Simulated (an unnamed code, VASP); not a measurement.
Nb5Te4: results and run times by method

The system is a crystal of composition Nb5Te4. A relaxation of cell and atoms at the r²SCAN level (9 atoms, 5×5×5 k mesh) finished in 74 s in the unnamed code, on 4 threads of an Intel Xeon 6975P-C (Granite Rapids).

Starting cell: 9 atoms, space group I4/m, edges of 7.470 Å, angles of 93.6°, 93.6° and 151.2°, 21.63 Å³ per atom. Relaxation of cell and atoms, run with the unnamed code. Settings: plane waves to 500 eV with PAW (an earlier set); a 5×5×5 k mesh; no spin polarisation. r²SCAN took 74 s on 4 threads of an Intel Xeon 6975P-C (Granite Rapids). Result: relaxed volume 22.29 Å³/atom, no gap.

Cell: 9 atoms, space group I4/m, edges of 7.470 Å, angles of 93.6°, 93.6° and 151.2°, 21.63 Å³ per atom. Single point with forces and stress, computed with VASP 6.6.1. Settings: plane waves to 520 eV with PAW (Nb_sv, Te); an 8×8×8 k mesh; no spin polarisation; PBEsol. Result: no gap, pressure −0.1 GPa, largest force 0.502 eV/Å.

The forces show that the atoms are well away from equilibrium.

The r²SCAN run was launched with:
    dft run input.yaml --threads 4 --pin off --max-ram 10240MiB --backend cpu --events-out ev --progress --plain --runs-dir out

Each time is the wall time of a single run on a host shared with other jobs, which makes it rough. The unnamed code was a development build of December 2026, and later builds may differ in speed. The results hold for the settings shown, and need not be converged.
